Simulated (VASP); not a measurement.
The cost of calculations on CsBiF5

The system is a supercell of composition CsBiF5. A run at the r²SCAN level (7 atoms, 4×4×4 k mesh) took 7.9 min in VASP, with 1 MPI rank on an Intel Xeon Platinum 8488C (Sapphire Rapids). Every run below took under ten minutes.

Cell: 7 atoms, edges of 5.407 Å, angles of 95.8°, 22.21 Å³ per atom. Single point with forces and stress, run with VASP 6.6.1. Settings: plane waves to 520 eV with PAW (Bi_d, Cs_sv, F); a 3×3×3 k mesh; no spin polarisation. PBE took 1.9 min with 1 MPI rank on an AMD EPYC (Zen 3). Result: no gap, pressure 1.0 GPa, largest force 0.111 eV/Å.

Another structure of this composition: 7 atoms, edges of 5.373, 5.385 and 5.383 Å, angles of 96°, 95.8° and 95.9°, 21.87 Å³ per atom. Single point with forces, stress and fields on a grid, run with VASP 6.6.1. Settings: plane waves to 580 eV with PAW (Bi_d, Cs_sv, F); a 4×4×4 k mesh; no spin polarisation. r²SCAN took 7.9 min with 1 MPI rank on an Intel Xeon Platinum 8488C (Sapphire Rapids). Result: no gap, pressure 12.4 GPa, largest force 5.932 eV/Å.

The forces show that the atoms are well away from equilibrium. The time of r²SCAN includes a first step with PBE, which took 2.3 min.

Each step of the r²SCAN run was launched with:
    mpirun -np 1 vasp_std > vasp.out

Times are wall-clock times, each measured once on a shared host, where other jobs can slow it. The results hold for the settings shown, and need not be converged.
